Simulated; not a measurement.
# The cost of calculations on NbB

NbB has 2 atoms, and is taken here as neutral and with spin multiplicity 3, which need not be its ground state. A run at the CCSDTQ/def2-SVP level (45 basis functions) needed 49 s, on one NVIDIA H100 GPU and 2 threads of an AMD EPYC 7R13 (Zen 3). Every run below took under a minute.

Neighbour distances: Nb–B 1.76 Å. Single points, computed with an electronic-structure code. Settings: def2-SVP (45 functions); core potential.

| Method | Energy (hartree) | Correlation energy (hartree) | Dipole (D) | Wall time | Hardware | Notes |
| --- | --- | --- | --- | --- | --- | --- |
| PBE | −81.51173 | – | – | 9.0 s | 1 thread, AMD EPYC 7R13 (Zen 3) | unrestricted |
| r²SCAN | −81.53810 | – | 4.82 | 31 s | 1 thread, AMD EPYC 7R13 (Zen 3) | unrestricted; also forces |
| HF | −80.79111 | – | – | 3.6 s | 1 thread, AMD EPYC 7R13 (Zen 3) | unrestricted |
| B3LYP | −81.54969 | – | – | 6.5 s | 1 thread, AMD EPYC 7R13 (Zen 3) | unrestricted |
| PBE0 | −81.48024 | – | 5.49 | 4.8 s | 1 thread, AMD EPYC 7R13 (Zen 3) | unrestricted; also forces |
| r²SCAN0 | −81.49279 | – | – | 20 s | 1 thread, AMD EPYC 7R13 (Zen 3) | unrestricted |
| B2PLYP | −81.32421 | – | – | 16 s | 1 thread, AMD EPYC 7R13 (Zen 3) | 5 frozen orbitals; unrestricted |
| RPA@PBE | −81.08207 | −0.33345 | – | 11 s | 1 thread, AMD EPYC 7R13 (Zen 3) | 5 frozen orbitals; unrestricted |
| CCSD(T) | −80.98579 | −0.21580 | – | 19 s | 1 thread, AMD EPYC 7R13 (Zen 3) | 5 frozen orbitals; restricted open-shell; also forces |
| CCSDT(Q) | −80.98868 | −0.21869 | – | 38 s | 1 thread, AMD EPYC 7R13 (Zen 3) | 5 frozen orbitals; restricted open-shell |
| CCSDTQ | −80.98843 | −0.21843 | – | 49 s | 1 × NVIDIA H100 + 2 threads, AMD EPYC 7R13 (Zen 3) | 5 frozen orbitals; restricted open-shell |

No ratio to PBE is drawn for the higher levels, because of different hardware or settings or searches for a lower state. ⟨S²⟩ of the unrestricted determinant reaches 3.06, against 2.00 for a pure spin state. CCSDTQ lies 2.64 millihartree below CCSD(T).

The CCSDTQ run was launched with `dft run in.yaml --threads 2 --pin off --events-out ev --progress --plain --max-ram 16896MiB --backend cuda --devices 0, --max-vram 18GiB`.

Times are wall-clock times, each measured once on a host shared with other jobs, which makes it rough. Other jobs may have used the GPU too. The program was a development build of December 2026, and later builds may differ in speed. Unless noted, its times include a search for a lower state from other starts. The results hold for the settings shown, and need not be converged.
